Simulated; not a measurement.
# How long does HSE06 take for MoSi48C47?

The system is a supercell of composition MoSi48C47. A run at the HSE06 level (96 atoms, 1×1×1 shifted k mesh) took 30 s, on one NVIDIA GB300 GPU and 8 threads of an Arm Neoverse V2. Every run below took under a minute.

Cell: 96 atoms, edges of 9.234, 10.663 and 10.076 Å, angles of 90°, 10.33 Å³ per atom. Single point with forces, populations and analysis of states, run with an electronic-structure code. Settings: plane waves to 420 eV with PAW; a 1×1×1 shifted k mesh; no spin polarisation; symmetry off. HSE06 took 30 s on one NVIDIA GB300 GPU and 8 threads of an Arm Neoverse V2. Result: largest force 0.657 eV/Å.

At one k point in this cell, the results of HSE06 may be off. The forces show that the atoms are well away from equilibrium.

Starting cell: 96 atoms, edges of 9.234, 10.663 and 10.076 Å, angles of 90°, 10.33 Å³ per atom. Its atoms' positions may differ from those above. Relaxation of the atoms, run with an electronic-structure code. Further output: populations. Settings: plane waves to 420 eV with PAW; a 1×1×1 shifted k mesh; no spin polarisation; symmetry off. PBEsol took 20 s on one NVIDIA GB300 GPU and 8 threads of an Arm Neoverse V2. Result: gap 1.04 eV.

Each time is the wall time of a single run on a host shared with other jobs, which makes it rough. Other jobs may have used the GPU too. The times of the program are those of a development build of December 2026. Gaps lie between the cell's highest filled and lowest empty level on the k mesh. The results hold for the settings shown, and need not be converged.
